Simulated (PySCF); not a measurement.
# C3H13PSi3: results and run times by method

C3H13PSi3 (SMILES C=CC[SiH2]P([SiH3])[SiH3]) has 20 atoms, and is taken here as neutral and with spin multiplicity 1. An NMR calculation at the B3LYP/pcSseg-1 level (212 basis functions) needed 31 s in PySCF, on 1 thread of an Intel Xeon 6975P-C (Granite Rapids). Every run below took under a minute.

Neighbour distances include: Si–P 2.26 Å, Si–C 1.89 Å, C–C 1.34 to 1.49 Å, Si–H 1.49 to 1.50 Å. NMR calculations, run with PySCF 2.14.0 (with in-house routines). Settings: pcSseg-1 (212 functions); density fitting. Each one ran with 1 thread of an Intel Xeon 6975P-C (Granite Rapids).

| Method | Mean C shielding (ppm) | Mean H shielding (ppm) | HOMO–LUMO gap (eV) | Wall time | Notes |
| --- | --- | --- | --- | --- | --- |
| B3LYP | 83.1 | 27.40 | 6.54 | 31 s |  |
| PBE0 | 88.4 | 27.14 | 6.95 | 29 s | continuum solvent, tetrahydrofuran |

No ratio is drawn from the two times, since the runs differ in settings.

Each time is the wall time of a single run on a shared host, where other jobs can slow it. Results belong to these settings; their convergence is not shown here.
